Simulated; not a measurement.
# CHAl2 at 12 levels of theory: results, times and hardware

CHAl2 has 4 atoms, and is taken here as neutral and with spin multiplicity 6, which need not be its ground state. A run at the CCSDT(Q)/cc-pVDZ level (55 basis functions) took 2.6 min, on 1 thread of an Intel Xeon at 2.5 GHz.

Neighbour distances: Al–Al 2.65 Å, Al–C 1.94 Å, Al–H 1.83 to 1.90 Å. Single points, computed with an electronic-structure code. Settings: cc-pVDZ (55 functions). Hardware for each run: 1 thread of an Intel Xeon at 2.5 GHz.

| Method | Energy (hartree) | Correlation energy (hartree) | Dipole (D) | Wall time | Notes |
| --- | --- | --- | --- | --- | --- |
| PBE | −522.93521 | – | – | 26 s | unrestricted |
| r²SCAN | −523.19332 | – | 0.42 | 31 s | unrestricted; also forces |
| HF | −522.06825 | – | – | 11 s | unrestricted |
| B3LYP | −523.29195 | – | – | 14 s | unrestricted |
| HSE06 | −522.97215 | – | – | 15 s | unrestricted |
| r²SCAN0 | −523.18220 | – | – | 21 s | unrestricted |
| B2PLYP | −522.97077 | – | – | 14 s | 11 frozen orbitals; unrestricted |
| MP2 | −522.21509 | −0.15100 | – | 13 s | 11 frozen orbitals; restricted open-shell |
| RPA@PBE | −522.38132 | −0.36809 | – | 31 s | 11 frozen orbitals; unrestricted |
| SC-NEVPT2(11,11) | −522.22030 | – | – | 46 s | frozen core; restricted open-shell |
| CCSD(T) | −522.26589 | −0.19764 | – | 55 s | 11 frozen orbitals; unrestricted; also forces |
| CCSDT(Q) | −522.26896 | −0.20070 | – | 2.6 min | 11 frozen orbitals; unrestricted |

No ratio to PBE is drawn for the higher levels, because of different settings or searches for a lower state. CCSDT(Q) lies 3.07 millihartree below CCSD(T). The T1 diagnostic reaches 0.050, so coupled cluster is less dependable here than usual. A busy host probably lengthened the run of HF.

The CCSDT(Q) run was launched with `dft run in.yaml --threads 1 --pin off --events-out ev --progress --plain --max-ram 2393MiB`.

Each time is the wall time of a single run on a shared host, where other jobs can slow it. The times of the program are those of a development build of December 2026. Unless noted, its times include a search for a lower state from other starts. The results hold for the settings shown, and need not be converged.
